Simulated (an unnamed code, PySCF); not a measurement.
# As2H4 at 13 levels of theory: results, times and hardware

As2H4 has 6 atoms, and is taken here as neutral and with spin multiplicity 1. A run at the CCSDTQ/cc-pVDZ level (74 basis functions) finished in 42 s in the unnamed code, on one NVIDIA H100 GPU and 2 threads of an AMD EPYC 7R13 (Zen 3).

Neighbour distances: As–As 2.48 Å, As–H 1.52 Å. Single points, computed with the unnamed code.

| Method | Basis | Energy (hartree) | Correlation energy (hartree) | HOMO–LUMO gap (eV) | Dipole (D) | Wall time | Hardware | Notes |
| --- | --- | --- | --- | --- | --- | --- | --- | --- |
| PBE | cc-pVTZ (142 functions) | −4473.55049 | – | 4.89 | – | 3.5 s | 1 × NVIDIA H100 + 2 threads, AMD EPYC 7R13 (Zen 3) |  |
| r²SCAN | cc-pVTZ (142 functions) | −4474.21038 | – | – | 0.78 | 3.3 s | 1 × NVIDIA H100 + 2 threads, AMD EPYC 7R13 (Zen 3) | also forces |
| HF | cc-pVTZ (142 functions) | −4470.80480 | – | – | – | 4.8 s | 1 thread, AMD EPYC 7R13 (Zen 3) | unrestricted |
| B3LYP | cc-pVTZ (142 functions) | −4474.32282 | – | – | – | 4.9 s | 1 × NVIDIA H100 + 2 threads, AMD EPYC 7R13 (Zen 3) |  |
| r²SCAN0 | cc-pVTZ (142 functions) | −4474.18345 | – | – | – | 4.1 s | 1 × NVIDIA H100 + 2 threads, AMD EPYC 7R13 (Zen 3) |  |
| ωB97M-V | cc-pVTZ (142 functions) | −4473.96284 | – | 10.45 | 0.65 | 4.3 s | 1 × NVIDIA H100 + 2 threads, AMD EPYC 7R13 (Zen 3) | also forces |
| B2PLYP | cc-pVTZ (142 functions) | −4473.39722 | – | – | – | 2.3 s | 1 × NVIDIA H100 + 2 threads, AMD EPYC 7R13 (Zen 3) | 28 frozen orbitals |
| RPA@PBE | cc-pVTZ (142 functions) | −4471.31775 | −0.55714 | – | – | 4.4 s | 1 × NVIDIA H100 + 2 threads, AMD EPYC 7R13 (Zen 3) | 28 frozen orbitals |
| CCSD(T) | cc-pVTZ (142 functions) | −4471.15161 | −0.34676 | – | – | 6.5 s | 1 × NVIDIA H100 + 2 threads, AMD EPYC 7R13 (Zen 3) | 28 frozen orbitals; also forces |
| BCCD(T) | cc-pVTZ (142 functions) | −4471.15167 | −0.34683 | – | – | 3.9 s | 1 × NVIDIA H100 + 2 threads, AMD EPYC 7R13 (Zen 3) | 28 frozen orbitals |
| CCSDT(Q) | cc-pVTZ (142 functions) | −4471.15358 | −0.34874 | – | – | 33 s | 1 × NVIDIA H100 + 2 threads, AMD EPYC 7R13 (Zen 3) | 28 frozen orbitals |
| CCSDTQ | cc-pVDZ (74 functions) | −4470.93839 | −0.28196 | – | – | 42 s | 1 × NVIDIA H100 + 2 threads, AMD EPYC 7R13 (Zen 3) | 28 frozen orbitals |

No ratio to PBE/cc-pVTZ is drawn for the higher levels, because of different settings or a GPU on a shared host. CCSDT(Q)/cc-pVTZ lies 1.97 millihartree below CCSD(T)/cc-pVTZ.

Another geometry was used too. Neighbour distances: As–As 2.39 Å, As–H 1.51 Å. Single point, run with PySCF 2.14.0. Settings: aug-cc-pVDZ (108 functions), MP2 (18 frozen orbitals). Result: energy −4470.95061 hartree, correlation energy −0.28822 hartree.

The CCSDTQ/cc-pVDZ run was launched with `dft run in.yaml --threads 2 --pin off --events-out ev --progress --plain --max-ram 24576MiB --backend cuda --devices 0, --max-vram 18GiB`.

Times are wall-clock times, each measured once on a shared host, where other jobs can slow it. Other jobs may have used the GPU too. The times of the unnamed code are those of a development build of December 2026. Unless noted, its times include a search for a lower state from other starts. The results hold for the settings shown, and need not be converged.
